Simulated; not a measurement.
# Timings for Mn2NiO3: LDA and r²SCAN

The system is a periodic cell of composition Mn2NiO3. A run at the r²SCAN level (6 atoms, 5×7×8 k mesh) needed 39 s, on 32 threads of an Arm Neoverse N1. Every run below took under a minute.

Cell: 6 atoms, edges of 5.386 Å, angles of 146.3°, 131.6° and 60.3°, 10.70 Å³ per atom. Single points with forces and stress, computed with an electronic-structure code. Settings: a 5×7×8 k mesh; spin-polarised.
- LDA (plane waves to 420 eV with PAW): 47 s on 8 threads of an Arm Neoverse N1; no gap, pressure −19.6 GPa, largest force 0.564 eV/Å, net moment 8.00 μB
- r²SCAN (plane waves to 500 eV with PAW): 39 s on 32 threads of an Arm Neoverse N1; gap 0.27 eV, pressure −6.7 GPa, largest force 0.393 eV/Å, net moment 8.00 μB

No ratio is drawn from the two times, since the runs differ in hardware and settings.

The r²SCAN run was launched with `dft run input.yaml --threads 32 --pin off --max-ram 65536MiB --backend cpu --events-out ev --progress --plain --runs-dir out`.

Times are wall-clock times, each measured once on a host that no other job shared. The times of the program are those of a development build of December 2026. With spin, its times can include a search for a lower state. Gaps are read on the k mesh, which can miss the band edges. Some runs may not have reached the lowest state. Results belong to these settings; their convergence is not shown here.
